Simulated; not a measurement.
# How long does r²SCAN take for CHAlOS?

CHAlOS has 5 atoms, and is taken here as neutral and with spin multiplicity 1. A run at the r²SCAN-D4/def2-SVP level (69 basis functions) finished in 2.0 s, on 1 thread of an Arm Neoverse V1.

Neighbour distances: Al–S 2.22 Å, C–O 1.14 Å, S–H 1.33 Å. No bond of normal length joins CO and AlHS, which come within 2.58 Å. Single points, run with an electronic-structure code. Each run used 1 thread of an Arm Neoverse V1.
- r²SCAN-D4 (def2-SVP, 69 functions; no search from other starts): 2.0 s; energy −754.13123 hartree
- HF (STO-3G, 29 functions): 0.16 s; energy −743.96656 hartree

No ratio is drawn from the two times, since the runs differ in settings.

The r²SCAN-D4/def2-SVP run was launched with `dft run input.yaml --threads 1 --pin off --max-ram 2610MiB --events-out events.jsonl --progress --plain --runs-dir runs`.

Each time is the wall time of a single run on a host shared with other jobs, which makes it rough. The program was a development build of December 2026, and later builds may differ in speed. Unless noted, its times include a search for a lower state from other starts. Results belong to these settings; their convergence is not shown here.
